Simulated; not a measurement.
# Timings for LiAlSi: PBE and r²SCAN

The system is a crystal of composition LiAlSi. A relaxation of cell and atoms at the r²SCAN level (3 atoms, 10×10×10 k mesh) finished in 33 s, on 1 thread of an Arm Neoverse N1.

Starting cell: 3 atoms, space group F-43m, edges of 4.178 Å, angles of 60°, 17.18 Å³ per atom. Relaxations of cell and atoms, run with an electronic-structure code. Settings: a 10×10×10 k mesh; no spin polarisation.

| Method | Basis | Relaxed volume (Å³/atom) | Gap (eV) | Wall time | Hardware |
| --- | --- | --- | --- | --- | --- |
| PBE | PAW, 420 eV | 17.40 | 0.11 | 8.9 s | 1 thread, Arm Neoverse V1 |
| r²SCAN | PAW, 500 eV | 17.26 | 0.31 | 33 s | 1 thread, Arm Neoverse N1 |

No ratio is drawn from the two times, since the runs differ in hardware and settings.

The r²SCAN run was launched with `dft run input.yaml --threads 1 --pin off --max-ram 2560MiB --backend cpu --events-out ev --progress --plain --runs-dir out`.

Times are wall-clock times, each measured once on a host shared with other jobs, which makes it rough. The program was a development build of December 2026, and later builds may differ in speed. Gaps are read on the k mesh, which can miss the band edges. Results belong to these settings; their convergence is not shown here.
